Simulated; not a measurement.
# C5H7NO: results and run times by method

C5H7NO (SMILES C=CC(=O)N=CC) has 14 atoms, and is taken here as neutral and with spin multiplicity 1. A run at the CCSD(T)/def2-SVP level (133 basis functions) took 13 s, on 2 threads of an Intel Xeon 6975P-C (Granite Rapids). Every run below took under a minute.

Neighbour distances: C–O 1.22 Å, C–N 1.27 to 1.40 Å, C–C 1.34 to 1.50 Å, C–H 1.09 to 1.10 Å. Single points, computed with an electronic-structure code. Each run used 2 threads of an Intel Xeon 6975P-C (Granite Rapids).
- MP2 (def2-TZVPP, 315 functions; 7 frozen orbitals): 8.7 s; energy −324.04677 hartree, correlation energy −1.22905 hartree
- CCSD(T) (def2-SVP, 133 functions; 7 frozen orbitals): 13 s; energy −323.54412 hartree, correlation energy −1.09539 hartree

No cost ratio is given, since the runs differ in settings.

Another geometry was used too. Neighbour distances: C–O 1.21 Å, C–N 1.27 to 1.42 Å, C–C 1.33 to 1.48 Å, C–H 1.08 to 1.10 Å. Single point, computed with an electronic-structure code. Settings: def2-SVP (133 functions); no search from other starts. r²SCAN-D4 took 1.3 s on 2 threads of an Intel Xeon 6975P-C (Granite Rapids). Result: energy −324.25335 hartree, HOMO–LUMO gap 2.89 eV.

The CCSD(T)/def2-SVP run was launched with `dft run input.yaml --threads 2 --pin off --max-ram 5220MiB --events-out events.jsonl --progress --plain --runs-dir runs`.

Each time is the wall time of a single run on a shared host, where other jobs can slow it. The program was a development build of December 2026, and later builds may differ in speed. Unless noted, its times include a search for a lower state from other starts. Results belong to these settings; their convergence is not shown here.
